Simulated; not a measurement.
# The cost of calculations on Zn97O96

The system is a supercell of composition Zn97O96. A run at the HSE06 level (193 atoms, 1×1×1 shifted k mesh) needed 4.1 min, on one NVIDIA GB200 GPU and 8 threads of an Arm Neoverse V2.

Cell: 193 atoms, edges of 12.920, 16.783 and 10.429 Å, angles of 90°, 11.72 Å³ per atom. Single point with forces, populations and analysis of states, run with an electronic-structure code. Settings: plane waves to 420 eV with PAW; a 1×1×1 shifted k mesh; no spin polarisation; symmetry off. HSE06 took 4.1 min on one NVIDIA GB200 GPU and 8 threads of an Arm Neoverse V2. Result: gap 0.76 eV, largest force 0.126 eV/Å.

At one k point in this cell, the results of HSE06 may be off.

Starting cell: 193 atoms, edges of 12.920, 16.783 and 10.429 Å, angles of 90°, 11.72 Å³ per atom. Its atoms' positions may differ from those above. Relaxation of the atoms, computed with an electronic-structure code. Further output: populations. Settings: plane waves to 420 eV with PAW; a 1×1×1 shifted k mesh; no spin polarisation; symmetry off. PBEsol took 13 s on one NVIDIA GB200 GPU and 8 threads of an Arm Neoverse V2. Result: gap 0.63 eV.

The HSE06 run was launched with `dft run in.yaml --threads 8 --pin off --max-ram 118750MiB --runs-dir r --events-out ev --progress --plain --backend cuda --devices 0, --max-vram 170GiB`.

Each time is the wall time of a single run on a host shared with other jobs, which makes it rough. Other jobs may have used the GPU too. The program was a development build of December 2026, and later builds may differ in speed. Gaps lie between the cell's highest filled and lowest empty level on the k mesh. Results belong to these settings; their convergence is not shown here.
